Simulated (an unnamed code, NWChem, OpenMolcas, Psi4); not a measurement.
# How long does CCSD(T) take for C2H6S2?

C2H6S2 (SMILES CSSC) has 10 atoms, and is taken here as neutral and with spin multiplicity 3, which need not be its ground state. A run at the CCSD(T)/cc-pVDZ level (94 basis functions) finished in 2.5 min in the unnamed code, on 1 thread of an Arm Neoverse V1.

Neighbour distances: S–S 2.03 Å, C–S 1.80 Å, C–H 1.09 Å. Single points, run with the unnamed code. Settings: cc-pVDZ (94 functions); unrestricted. Each one ran with 1 thread of an Arm Neoverse V1.

| Method | Energy (hartree) | Correlation energy (hartree) | Wall time | Notes |
| --- | --- | --- | --- | --- |
| PBE | −875.59686 | – | 26 s |  |
| revPBE | −875.88673 | – | 26 s |  |
| r²SCAN | −875.94757 | – | 65 s |  |
| HF | −874.12654 | – | 20 s |  |
| B3LYP | −876.08273 | – | 37 s |  |
| PBE0 | −875.67510 | – | 26 s |  |
| ωB97M-V | −875.93850 | – | 5.0 min |  |
| B2PLYP | −875.66120 | – | 73 s | 12 frozen orbitals |
| MP2 | −874.67025 | −0.54370 | 18 s | 12 frozen orbitals |
| RPA@PBE | −875.03254 | −0.95103 | 40 s | 12 frozen orbitals |
| CCSD(T) | −874.75001 | −0.62346 | 2.5 min | 12 frozen orbitals |

No ratio to PBE is drawn for the higher levels, because of different settings or searches for a lower state. MP2 gives 87 % of the correlation energy of CCSD(T). The T1 diagnostic reaches 0.062, so coupled cluster is less dependable here than usual.

The geometry is the same as above. Single points, computed with Psi4 1.11. Settings: cc-pVDZ (94 functions); unrestricted.

| Method | Energy (hartree) | Correlation energy (hartree) | Dipole (D) | Hardware | Notes |
| --- | --- | --- | --- | --- | --- |
| PBE | −875.59686 | – | 2.34 | 1 thread, Intel Xeon Platinum 8488C (Sapphire Rapids) | also forces |
| r²SCAN | −875.94761 | – | 2.50 | 1 thread, Intel Xeon at 2.7 GHz | also forces |
| HF | −874.11906 | – | 2.61 | 1 thread, Intel Xeon 6975P-C (Granite Rapids) | also forces |
| HSE06 | −875.71563 | – | 2.45 | 1 thread, Intel Xeon Platinum 8488C (Sapphire Rapids) | also forces |
| DSD-PBEP86 | −875.20594 | – | – | 1 thread, AMD EPYC 9R45 (Zen 5) | 12 frozen orbitals; density fitting for correlation |
| MP2 | −874.67368 | −0.55462 | – | 1 thread, Intel Xeon 6975P-C (Granite Rapids) | 12 frozen orbitals |
| MP3 | −874.72261 | −0.60355 | – | 1 thread, Intel Xeon 6975P-C (Granite Rapids) | 12 frozen orbitals |
| CCSD | −874.73086 | −0.61180 | – | 1 thread, AMD EPYC 9R45 (Zen 5) | 12 frozen orbitals |

MP2 gives 91 % of the correlation energy of CCSD.

The geometry is the same as above. Single points, run with NWChem 7.3.0. Settings: cc-pVDZ (94 functions); unrestricted. Hardware for each run: 1 thread of an AMD EPYC 9R45 (Zen 5).

| Method | Energy (hartree) | Dipole (D) | Notes |
| --- | --- | --- | --- |
| PBE | −875.59686 | 2.34 |  |
| r²SCAN | −875.94760 | 2.50 |  |
| PBE0 | −875.67510 | 2.46 |  |
| B2PLYP | −875.66140 | – | 12 frozen orbitals |

The geometry is the same as above. Single points, computed with OpenMolcas 26.06. Settings: cc-pVDZ (94 functions); unrestricted. Each run used 1 thread of an Arm Neoverse V1.

| Method | Energy (hartree) | Dipole (D) |
| --- | --- | --- |
| PBE | −875.59686 | 2.34 |
| r²SCAN | −875.94755 | 2.50 |
| HF | −874.11906 | 2.61 |
| B3LYP | −876.08273 | 2.32 |

The CCSD(T) run was launched with `dft run run.yaml --threads 1 --pin off --max-ram 3480MiB --events-out events.jsonl --progress --plain --runs-dir runs`.

Times are wall-clock times, each measured once on a shared host, where other jobs can slow it. The times of the unnamed code are those of a development build of December 2026. Unless noted, its times include a search for a lower state from other starts. The results hold for the settings shown, and need not be converged.
